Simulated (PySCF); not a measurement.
# What B97-D and PBE0 cost for C8H6O2

C8H6O2 (SMILES Oc1ccc2cocc2c1) has 16 atoms, and is taken here as neutral and with spin multiplicity 1. An NMR calculation at the PBE0/pcSseg-1 level (200 basis functions) finished in 34 s in PySCF, on 1 thread of an Arm Neoverse V2. Every run below took under five minutes.

Neighbour distances: C–O 1.34 to 1.36 Å, C–C 1.36 to 1.44 Å, O–H 0.96 Å, C–H 1.07 to 1.08 Å. NMR calculations, computed with PySCF 2.14.0 (with in-house routines). Settings: density fitting. Hardware for each run: 1 thread of an Arm Neoverse V2.

| Method | Basis | Mean C shielding (ppm) | Mean H shielding (ppm) | HOMO–LUMO gap (eV) | Wall time | Notes |
| --- | --- | --- | --- | --- | --- | --- |
| B97-D | ANO-RCC-VDZP (170 functions) | 65.8 | 24.84 | 2.74 | 2.3 min | also fields on a grid |
| PBE0 | pcSseg-1 (200 functions) | 56.4 | 24.74 | 4.41 | 34 s | also field gradients and a triplet excitation |

No ratio is drawn from the two times, since the runs differ in settings.

Each time is the wall time of a single run on a shared host, where other jobs can slow it. Results belong to these settings; their convergence is not shown here.
